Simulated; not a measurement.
# The cost of calculations on Si2Te4

Si2Te4 has 6 atoms, and is taken here with a charge of −1 and with spin multiplicity 2. A run at the PBE0-D4/def2-SVP level (140 basis functions) finished in 13 s, on 4 threads of an Arm Neoverse V2. Every run below took under five minutes.

Neighbour distances: Te–Te 2.84 Å, Si–Te 2.49 to 2.56 Å. Single points, computed with an electronic-structure code. Settings: def2-SVP (140 functions); unrestricted; no search from other starts; core potential. Each run used 4 threads of an Arm Neoverse V2.

| Method | Energy (hartree) | Wall time | Notes |
| --- | --- | --- | --- |
| PBE-D4 | −1650.78811 | 5.5 s | started from an earlier run |
| revPBE-D4 | −1651.17435 | 4.9 s | started from an earlier run |
| PBE0-D4 | −1650.90114 | 13 s |  |

No ratio to PBE-D4 is drawn for PBE0-D4, since the runs differ in settings. The highest filled level lies above zero in at least one run, where the extra charge is then held only by the finite basis.

The starting geometry is the same as above. Geometry optimisation, run with an electronic-structure code. Settings: def2-SVPD (188 functions); unrestricted; no search from other starts; core potential. r²SCAN-D4 took 1.7 min on 4 threads of an Arm Neoverse V2. Result: energy −1651.49918 hartree.

The PBE0-D4/def2-SVP run was launched with `dft run in.yaml --threads 4 --pin off --events-out ev --progress --plain --max-ram 4787MiB`.

Each time is the wall time of a single run on a shared host, where other jobs can slow it. The times of the program are those of a development build of December 2026. Results belong to these settings; their convergence is not shown here.
